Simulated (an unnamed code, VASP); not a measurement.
# Timings for GeF2: r²SCAN

The system is a periodic cell of composition GeF2. A relaxation of cell and atoms at the r²SCAN+rVV10 level (6 atoms, 4×4×6 k mesh) needed 82 min in VASP, with 1 MPI rank on an Intel Xeon.

Starting cell: 6 atoms, edges of 5.156, 5.175 and 3.491 Å, angles of 90°, 15.52 Å³ per atom. Relaxation of cell and atoms, run with VASP 6.6.1. Settings: plane waves to 660 eV with PAW (F, Ge_d); a 4×4×6 k mesh; no spin polarisation. r²SCAN+rVV10 took 82 min with 1 MPI rank on an Intel Xeon. Result: relaxed volume 15.36 Å³/atom, gap 3.08 eV.

The time of r²SCAN+rVV10 includes a first relaxation with PBE, which took 11 min.

Starting cell: 6 atoms, space group Pnnm, edges of 5.186, 5.288 and 3.453 Å, angles of 90°, 15.78 Å³ per atom. Relaxation of cell and atoms, run with the unnamed code. Settings: plane waves to 420 eV with PAW; a 4×4×6 k mesh; no spin polarisation; PBEsol. Result: relaxed volume 15.52 Å³/atom, gap 2.79 eV.

Each step of the r²SCAN+rVV10 run was launched with `mpirun -np 1 vasp_std > vasp.out`.

Times are wall-clock times, each measured once on a shared host, where other jobs can slow it. Gaps are read on the k mesh, which can miss the band edges. The results hold for the settings shown, and need not be converged.
